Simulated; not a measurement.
# What HF and r²SCAN cost for C3H11BN2

C3H11BN2 (SMILES CCNBNC) has 17 atoms, and is taken here as neutral and with spin multiplicity 1. A run at the r²SCAN-D4/def2-SVP level (139 basis functions) took 1.7 s, on 4 threads of an Arm Neoverse V1. Every run below took under ten seconds.

Neighbour distances include: C–N 1.44 Å, C–C 1.53 Å, B–N 1.40 to 1.41 Å, N–H 1.01 Å. Single points, run with an electronic-structure code. Each one ran with 4 threads of an Arm Neoverse V1.
- r²SCAN-D4 (def2-SVP, 139 functions; no search from other starts): 1.7 s; energy −255.01808 hartree
- HF (STO-3G, 41 functions): 0.16 s; energy −250.56878 hartree

No cost ratio is given, since the runs differ in settings.

The r²SCAN-D4/def2-SVP run was launched with `dft run input.yaml --threads 4 --pin off --max-ram 7830MiB --events-out events.jsonl --progress --plain --runs-dir runs`.

Each time is the wall time of a single run on a shared host, where other jobs can slow it. The program was a development build of December 2026, and later builds may differ in speed. Unless noted, its times include a search for a lower state from other starts. The results hold for the settings shown, and need not be converged.
